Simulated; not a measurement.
# What PBEsol and ωB97X cost for C3H8O2

C3H8O2 (SMILES COCCO) has 13 atoms, and is taken here as neutral and with spin multiplicity 3, which need not be its ground state. A run at the ωB97X/pcseg-2 level (262 basis functions) needed 13 s, on 4 threads of an AMD EPYC 9R45 (Zen 5).

Neighbour distances: C–O 1.40 to 1.41 Å, C–C 1.51 Å, O–H 0.96 Å, C–H 1.09 to 1.10 Å. Single points, run with an electronic-structure code. Settings: unrestricted. Each one ran with 4 threads of an AMD EPYC 9R45 (Zen 5).
- PBEsol-D3(BJ) (def2-SVP, 110 functions): 1.4 s; energy −267.76924 hartree
- ωB97X (pcseg-2, 262 functions; also forces): 13 s; energy −269.32183 hartree, dipole 5.57 D

No ratio is drawn from the two times, since the runs differ in settings.

The ωB97X/pcseg-2 run was launched with `dft run in.yaml --threads 4 --pin off --events-out ev --progress --plain --max-ram 10444MiB`.

Each time is the wall time of a single run on a host shared with other jobs, which makes it rough. The times of the program are those of a development build of December 2026. Unless noted, its times include a search for a lower state from other starts. Results belong to these settings; their convergence is not shown here.
